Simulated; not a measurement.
Timings for Al4Sb4H14: PBE and PBE0

Al4Sb4H14 has 22 atoms, and is taken here as neutral and with spin multiplicity 3, which need not be its ground state. A run at the PBE0-D4/def2-SVP level (246 basis functions) needed 68 s, on 4 threads of an Arm Neoverse V1. Every run below took under five minutes.

Neighbour distances: Al–Sb 2.70 to 2.78 Å, Sb–H 1.71 to 1.72 Å, Al–H 1.60 Å. Single points, computed with an electronic-structure code. Settings: def2-SVP (246 functions); unrestricted; no search from other starts; core potential. Hardware for each run: 4 threads of an Arm Neoverse V1.

Method   Energy (hartree)  Wall time  Notes
PBE-D4   −1938.15799       52 s       started from an earlier run
PBE0-D4  −1938.30945       68 s

No ratio is drawn from the two times, since the runs differ in settings.

The PBE0-D4 run was launched with:
    dft run in.yaml --threads 4 --pin off --events-out ev --progress --plain --max-ram 6963MiB

Each time is the wall time of a single run on a host shared with other jobs, which makes it rough. The program was a development build of December 2026, and later builds may differ in speed. Results belong to these settings; their convergence is not shown here.
